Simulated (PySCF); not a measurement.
[The picture that belongs here is missing.]

This is the computed harmonic infrared spectrum of singlet BrOH, Lorentzian lines of 8 cm⁻¹ full width. All numbers come from PBE0/[Br def2-TZVP, O def2-TZVP, H def2-TZVP], no relativity, density fitting, PySCF.

Task: Which bands make it up, and how are they assigned?

Result: In Cs symmetry, counting bands above 1 % of the strongest: 755 cm⁻¹ (a', mixed, 28 km/mol); 857 cm⁻¹ (a', bend, 0.7 km/mol); 2318 cm⁻¹ (a', stretch, 29 km/mol). Bands closer than the line width merge.

The PySCF run behind this (3 atoms in its input) took 10 s on 4 threads (processor not recorded).
